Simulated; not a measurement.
How long does CCSD(T) take for NaSnH3O?

NaSnH3O (SMILES [Na][O][SnH3]) has 6 atoms, and is taken here as neutral and with spin multiplicity 1. A run at the CCSD(T)/def2-TZVPP level (155 basis functions) needed 51 s, on 2 threads of an Arm Neoverse V2.

Neighbour distances: Sn–O 1.91 Å, Na–O 1.97 Å, Sn–H 1.73 Å. Single points, computed with an electronic-structure code. Settings: def2-TZVPP (155 functions); core potential. Each one ran with 2 threads of an Arm Neoverse V2.

Method     Energy (hartree)  Correlation energy (hartree)  HOMO–LUMO gap (eV)  Wall time  Notes
PBE-D4     −453.45675        –                             –                   1.8 s
r²SCAN-D4  −453.67384        –                             –                   3.5 s
B3LYP-D4   −453.75689        –                             –                   2.8 s
PBE0-D4    −453.47932        –                             4.23                2.3 s
ωB97M-V    −453.56456        –                             –                   9.0 s
CCSD(T)    −452.63839        −0.79159                      –                   51 s       6 frozen orbitals

With matching settings and hardware, r²SCAN-D4 took about 1.9 times as long as PBE-D4, ωB97M-V about 5.0 times and CCSD(T) about 28 times.

The CCSD(T) run was launched with:
    dft run in.yaml --threads 2 --pin off --events-out ev --progress --plain --max-ram 4352MiB

Times are wall-clock times, each measured once on a host shared with other jobs, which makes it rough. The times of the program are those of a development build of December 2026. Unless noted, its times include a search for a lower state from other starts. Results belong to these settings; their convergence is not shown here.
